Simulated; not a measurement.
# C4H12N2W at 9 levels of theory: results, times and hardware

C4H12N2W has 19 atoms, and is taken here as neutral and with spin multiplicity 1. A run at the CCSD(T)/def2-SVP level (176 basis functions) needed 2.2 min, on 4 threads of an Arm Neoverse V2, building on an earlier run.

Neighbour distances: W–N 1.77 Å, W–C 2.14 Å, C–N 1.42 Å, C–H 1.11 Å. Single points, run with an electronic-structure code. Settings: no search from other starts; core potential; started from an earlier run. Each one ran with 4 threads of an Arm Neoverse V2.

| Method | Basis | Energy (hartree) | Correlation energy (hartree) | HOMO–LUMO gap (eV) | Dipole (D) | Wall time | Notes |
| --- | --- | --- | --- | --- | --- | --- | --- |
| PBE-D4 | def2-TZVP (298 functions) | −336.11561 | – | 3.44 | – | 4.0 s |  |
| B97M-V | def2-TZVP (298 functions) | −336.38242 | – | 3.79 | – | 18 s |  |
| r²SCAN-D4 | def2-TZVP (298 functions) | −336.28671 | – | 3.77 | 0.91 | 9.0 s | also forces |
| HSE06-D4 | def2-TZVP (298 functions) | −336.05580 | – | 4.63 | – | 7.0 s |  |
| LC-ωPBE | def2-TZVP (298 functions) | −336.22800 | – | 10.23 | – | 4.9 s |  |
| PBE0-D4 | def2-TZVP (298 functions) | −336.07240 | – | 5.40 | – | 6.5 s |  |
| MP2 | def2-TZVP (298 functions) | −335.40851 | −1.56987 | – | – | 7.0 s | 6 frozen orbitals |
| RPA@PBE | def2-TZVP (298 functions) | −336.13361 | −2.38728 | – | – | 15 s | 6 frozen orbitals |
| CCSD(T) | def2-SVP (176 functions) | −334.91411 | −1.39877 | – | – | 2.2 min | 6 frozen orbitals |

No ratio to PBE-D4/def2-TZVP is drawn for the higher levels, because of different settings or a start from an earlier run.

The CCSD(T)/def2-SVP run was launched with `dft run in.yaml --threads 4 --pin off --events-out ev --progress --plain --max-ram 4787MiB`.

Each time is the wall time of a single run on a shared host, where other jobs can slow it. The times of the program are those of a development build of December 2026. The results hold for the settings shown, and need not be converged.
